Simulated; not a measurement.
# CH5KSSn at 2 levels of theory: results, times and hardware

CH5KSSn has 9 atoms, and is taken here as neutral and with spin multiplicity 1. A run at the r²SCAN-D4/def2-SVP level (107 basis functions) needed 12 s, on 2 threads of an Intel Xeon at 2.5 GHz (Skylake/Cascade Lake).

Neighbour distances include: Sn–S 2.41 Å, K–S 3.07 Å, C–S 1.82 Å, Sn–H 1.84 Å. Single points, computed with an electronic-structure code. Each one ran with 2 threads of an Intel Xeon at 2.5 GHz (Skylake/Cascade Lake).

| Method | Basis | Energy (hartree) | Wall time | Notes |
| --- | --- | --- | --- | --- |
| r²SCAN-D4 | def2-SVP (107 functions) | −1253.23003 | 12 s | no search from other starts; core potential |
| HF | STO-3G (59 functions) | −6989.76961 | 3.3 s |  |

No cost ratio is given, since the runs differ in settings.

The r²SCAN-D4/def2-SVP run was launched with `dft run input.yaml --threads 2 --pin off --max-ram 4350MiB --events-out events.jsonl --progress --plain --runs-dir runs`.

Each time is the wall time of a single run on a host shared with other jobs, which makes it rough. The program was a development build of December 2026, and later builds may differ in speed. Unless noted, its times include a search for a lower state from other starts. The results hold for the settings shown, and need not be converged.
